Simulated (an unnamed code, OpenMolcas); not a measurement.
C4H4Si: results and run times by method

C4H4Si has 9 atoms, and is taken here with a charge of +1 and with spin multiplicity 2. A run at the CCSD(T)/cc-pVDZ level (94 basis functions) needed 70 s in the unnamed code, on 1 thread of an AMD EPYC 9R45 (Zen 5).

Neighbour distances: Si–C 1.82 Å, C–C 1.21 Å, Si–H 1.48 Å, C–H 1.07 Å. Single points, computed with the unnamed code. Settings: cc-pVDZ (94 functions); unrestricted. Hardware for each run: 1 thread of an AMD EPYC 9R45 (Zen 5).

Method   Energy (hartree)  Correlation energy (hartree)  Wall time  Notes
PBE      −443.47696        –                             7.5 s
SVWN5    −441.21264        –                             3.6 s
r²SCAN   −443.70816        –                             16 s
HF       −442.28233        –                             16 s
B3LYP    −443.85067        –                             16 s
PBE0     −443.50523        –                             13 s
ωB97M-V  −443.72638        –                             74 s
B2PLYP   −443.52941        –                             28 s       9 frozen orbitals
MP2      −442.81688        −0.53454                      16 s       9 frozen orbitals
RPA@PBE  −443.18160        −0.96957                      15 s       9 frozen orbitals
CCSD(T)  −442.89562        −0.61329                      70 s       9 frozen orbitals

No ratio to PBE is drawn for the higher levels, because of different settings or searches for a lower state. MP2 gives 87 % of the correlation energy of CCSD(T).

The geometry is the same as above. Single points, computed with OpenMolcas 26.06. Settings: cc-pVDZ (94 functions). Hardware for each run: 1 thread of an Intel Xeon 6975P-C (Granite Rapids).

Method   Energy (hartree)  Notes
PBE      −443.47696        unrestricted
r²SCAN   −443.70816        unrestricted
HF       −442.25663        unrestricted
B3LYP    −443.85067        unrestricted
CCSD(T)  −442.89881        9 frozen orbitals; restricted open-shell

The CCSD(T) (unnamed code) run was launched with:
    dft run molecule.yaml --threads 1 --pin off --max-ram 3480MiB --events-out events.jsonl --progress --plain --runs-dir runs

Each time is the wall time of a single run on a host shared with other jobs, which makes it rough. The unnamed code was a development build of December 2026, and later builds may differ in speed. Unless noted, its times include a search for a lower state from other starts. The results hold for the settings shown, and need not be converged.
